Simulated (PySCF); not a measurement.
# PbH5O5 at 4 levels of theory: results, times and hardware

PbH5O5 has 11 atoms, and is taken here with a charge of −1 and with spin multiplicity 1. A run at the PBE0 level (121 basis functions) took 8.0 s in PySCF, on 2 threads of an Arm Neoverse V1, building on an earlier run. Every run below took under a minute.

Neighbour distances: Pb–O 2.16 to 2.22 Å, O–H 0.98 Å. Single points with forces, computed with PySCF 2.14.0. Settings: Pb def2-SVP with ECP60, O def2-SVP, H def2-SVP (121 functions); density fitting; started from an earlier run. Each one ran with 2 threads of an Arm Neoverse V1.

| Method | Energy (hartree) | HOMO–LUMO gap (eV) | Wall time |
| --- | --- | --- | --- |
| BP86 | −571.90181 | 2.91 | 8.0 s |
| r²SCAN | −571.64138 | 3.30 | 13 s |
| CAM-B3LYP | −571.56379 | 7.41 | 11 s |
| PBE0 | −571.32072 | 5.08 | 8.0 s |

No ratio to BP86 is drawn for r²SCAN, CAM-B3LYP or PBE0, because of a start from an earlier run.

The PBE0 run was launched with `OMP_NUM_THREADS=2 python run.py`.

Times are wall-clock times, each measured once on a shared host, where other jobs can slow it. The results hold for the settings shown, and need not be converged.
